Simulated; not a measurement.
# How long does PBE0 take for Zn3H12S3?

Zn3H12S3 has 18 atoms, and is taken here as neutral and with spin multiplicity 1. A geometry optimisation at the PBE0-D4/def2-SVP level (207 basis functions) needed 26 s, on 4 threads of an Arm Neoverse V2. Every run below took under a minute.

Neighbour distances at the start: Zn–S 2.78 to 2.79 Å, Zn–H 1.54 Å, S–H 1.31 Å. Geometry optimisations, computed with an electronic-structure code. Settings: def2-SVP (207 functions); no search from other starts. Each run used 4 threads of an Arm Neoverse V2.

| Method | Energy (hartree) | HOMO–LUMO gap (eV) | Dipole (D) | Wall time |
| --- | --- | --- | --- | --- |
| PBE-D4 | −6537.36040 | 4.81 | 0.02 | 17 s |
| PBE0-D4 | −6537.56060 | 7.08 | 0.02 | 26 s |

No cost ratio is given, because of possibly different numbers of steps.

The PBE0-D4 run was launched with `dft run in.yaml --threads 4 --pin off --events-out ev --progress --plain --max-ram 4787MiB`.

Times are wall-clock times, each measured once on a host shared with other jobs, which makes it rough. The times of the program are those of a development build of December 2026. The results hold for the settings shown, and need not be converged.
